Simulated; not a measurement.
# How long does CCSD(T) take for C2H9BSn?

C2H9BSn has 13 atoms, and is taken here as neutral and with spin multiplicity 1. A run at the CCSD(T)/def2-TZVPP level (269 basis functions) needed 4.3 min, on 4 threads of an Arm Neoverse V1.

Neighbour distances include: Sn–C 2.14 to 2.21 Å, B–Sn 2.76 Å, B–C 1.51 Å, Sn–H 1.71 Å. Single points, computed with an electronic-structure code. Settings: core potential. Hardware for each run: 4 threads of an Arm Neoverse V1.

| Method | Basis | Energy (hartree) | Correlation energy (hartree) | HOMO–LUMO gap (eV) | Dipole (D) | Wall time | Notes |
| --- | --- | --- | --- | --- | --- | --- | --- |
| PBE-D4 | def2-TZVPP (269 functions) | −320.61692 | – | 5.31 | 2.08 | 2.8 s | also forces |
| r²SCAN-D4 | def2-TZVPP (269 functions) | −320.79523 | – | 5.86 | 2.00 | 4.9 s | also forces |
| B3LYP-D4 | def2-TZVPP (269 functions) | −320.88976 | – | 6.88 | 1.93 | 5.5 s | also forces |
| PBE0-D4 | def2-TZVPP (269 functions) | −320.65571 | – | 7.33 | – | 3.2 s |  |
| ωB97X-V | def2-TZVPP (269 functions) | −320.74054 | – | 11.64 | – | 9.0 s |  |
| B2PLYP | def2-TZVPP (269 functions) | −320.46372 | – | – | – | 6.0 s | 7 frozen orbitals |
| MP2 | def2-QZVPP (523 functions) | −320.07145 | −1.04648 | – | – | 27 s | 7 frozen orbitals |
| CCSD(T) | def2-TZVPP (269 functions) | −319.89530 | −0.87744 | – | – | 4.3 min | 7 frozen orbitals |

With matching settings and hardware, r²SCAN-D4/def2-TZVPP took about 1.7 times as long as PBE-D4/def2-TZVPP, and B3LYP-D4/def2-TZVPP about 2.0 times. No ratio to PBE-D4/def2-TZVPP is drawn for the other higher levels, since the runs differ in settings.

The CCSD(T)/def2-TZVPP run was launched with `dft run in.yaml --threads 4 --pin off --events-out ev --progress --plain --max-ram 10444MiB`.

Each time is the wall time of a single run on a shared host, where other jobs can slow it. The program was a development build of December 2026, and later builds may differ in speed. Unless noted, its times include a search for a lower state from other starts. Results belong to these settings; their convergence is not shown here.
